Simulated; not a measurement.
# How long does HSE06 take for CdTe?

The system is a periodic cell of composition CdTe. A run at the HSE06 level (24 atoms, 1×1×1 shifted k mesh) took 23 s, on one NVIDIA H100 GPU and 2 threads of an AMD EPYC 7R13 (Zen 3). Every run below took under five minutes.

Cell: 24 atoms, space group F-43m, edges of 9.177, 9.177 and 13.766 Å, angles of 60°, 34.16 Å³ per atom. Single points with forces, populations and analysis of states, computed with an electronic-structure code. Settings: a 1×1×1 shifted k mesh; no spin polarisation; symmetry off.
- PBEsol (plane waves to 420 eV with PAW; also stress): 38 s on 2 threads of an AMD EPYC 7R13 (Zen 3); gap 1.67 eV, largest force 0.135 eV/Å
- r²SCAN (plane waves to 500 eV with PAW): 62 s on 2 threads of an AMD EPYC 7R13 (Zen 3); gap 2.18 eV, largest force 0.135 eV/Å
- HSE06 (plane waves to 420 eV with PAW): 23 s on one NVIDIA H100 GPU and 2 threads of an AMD EPYC 7R13 (Zen 3); largest force 0.123 eV/Å

No ratio to PBEsol is drawn for r²SCAN or HSE06, since the runs differ in hardware or settings. At one k point in this cell, the results of HSE06 may be off.

The HSE06 run was launched with `dft run in.yaml --threads 2 --pin off --max-ram 20900MiB --runs-dir r --events-out ev --progress --plain --backend cuda --devices 0, --max-vram 18GiB`.

Each time is the wall time of a single run on a shared host, where other jobs can slow it. Other jobs may have used the GPU too. The times of the program are those of a development build of December 2026. Gaps are read on the k mesh, which can miss the band edges. The 1×1×1 mesh is coarse, and a denser one would cost more. Results belong to these settings; their convergence is not shown here.
